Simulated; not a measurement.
# Timings for C7H5FO: r²SCAN, CCSD(T) and more

C7H5FO (SMILES C#CC1=CC(O)=C1CF) has 14 atoms, and is taken here as neutral and with spin multiplicity 1. A run at the CCSD(T)/def2-SVP level (151 basis functions) finished in 2.1 min, on 2 threads of an Arm Neoverse V2. Every run below took under five minutes.

Neighbour distances include: C–F 1.40 Å, C–O 1.33 Å, C–C 1.22 to 1.59 Å, O–H 0.97 Å. Single points, run with an electronic-structure code. Each run used 2 threads of an Arm Neoverse V2.
- MP2 (def2-TZVPP, 349 functions; 9 frozen orbitals): 32 s; energy −443.81908 hartree, correlation energy −1.56864 hartree
- CCSD(T) (def2-SVP, 151 functions; 9 frozen orbitals): 2.1 min; energy −443.09999 hartree, correlation energy −1.36344 hartree

No ratio is drawn from the two times, since the runs differ in settings.

Another geometry was used too. Neighbour distances include: C–F 1.38 Å, C–O 1.33 Å, C–C 1.21 to 1.57 Å, O–H 0.97 Å. Single point, computed with an electronic-structure code. Settings: def2-SVP (151 functions); no search from other starts. r²SCAN-D4 took 4.2 s on 2 threads of an Arm Neoverse V2. Result: energy −444.03987 hartree, HOMO–LUMO gap 1.51 eV.

The CCSD(T)/def2-SVP run was launched with `dft run input.yaml --threads 2 --pin off --max-ram 5220MiB --events-out events.jsonl --progress --plain --runs-dir runs`.

Times are wall-clock times, each measured once on a shared host, where other jobs can slow it. The program was a development build of December 2026, and later builds may differ in speed. Unless noted, its times include a search for a lower state from other starts. Results belong to these settings; their convergence is not shown here.
